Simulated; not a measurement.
# The cost of calculations on Mg2Cd3Te5

The system is a crystal of composition Mg2Cd3Te5. A run at the r²SCAN level (10 atoms, 6×6×6 k mesh) finished in 6.2 min, on 4 threads of an Intel Xeon Platinum 8259CL (Cascade Lake). Every run below took under ten minutes.

Cell: 10 atoms, space group R3m, edges of 19.128 Å, angles of 14°, 35.53 Å³ per atom. Single points, run with an electronic-structure code. Settings: a 6×6×6 k mesh; no spin polarisation. Each one ran with 4 threads of an Intel Xeon Platinum 8259CL (Cascade Lake).

| Method | Basis | Gap (eV) | Pressure (GPa) | Largest force (eV/Å) | Wall time | Notes |
| --- | --- | --- | --- | --- | --- | --- |
| PBE | PAW, 420 eV | 1.07 | – | – | 59 s | started from an earlier run; also analysis of states |
| r²SCAN | PAW, 500 eV | 1.57 | −0.9 | 0.031 | 6.2 min | also forces, stress, bands on a path, DOS, Bader charges, populations and fields on a grid |

No ratio is drawn from the two times, since the runs differ in settings.

The r²SCAN run was launched with `dft run input.yaml --threads 4 --pin off --max-ram 8192MiB --backend cpu --events-out ev --progress --plain --runs-dir out`.

Each time is the wall time of a single run on a shared host, where other jobs can slow it. The times of the program are those of a development build of December 2026. Gaps are read on the k mesh, which can miss the band edges. Results belong to these settings; their convergence is not shown here.
